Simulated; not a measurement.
# The cost of calculations on CH6Al2Si

CH6Al2Si has 10 atoms, and is taken here as neutral and with spin multiplicity 3, which need not be its ground state. A run at the B97/ANO-RCC-VTZP level (216 basis functions) needed 77 s, on 2 threads of an Arm Neoverse V1. Every run below took under five minutes.

Neighbour distances include: Al–Si 2.32 Å, Al–Al 2.58 Å, Si–C 1.88 Å, Al–C 1.86 to 2.11 Å. Single points, run with an electronic-structure code. Each one ran with 2 threads of an Arm Neoverse V1.
- B97 (ANO-RCC-VTZP, 216 functions; restricted open-shell): 77 s; energy −817.34415 hartree
- r²SCANh (aug-cc-pVDZ, 158 functions; unrestricted; also forces): 79 s; energy −815.79569 hartree, dipole 3.05 D

No cost ratio is given, since the runs differ in settings.

The B97/ANO-RCC-VTZP run was launched with `dft run in.yaml --threads 2 --pin off --events-out ev --progress --plain --max-ram 4352MiB`.

Each time is the wall time of a single run on a host shared with other jobs, which makes it rough. The program was a development build of December 2026, and later builds may differ in speed. Unless noted, its times include a search for a lower state from other starts. Results belong to these settings; their convergence is not shown here.
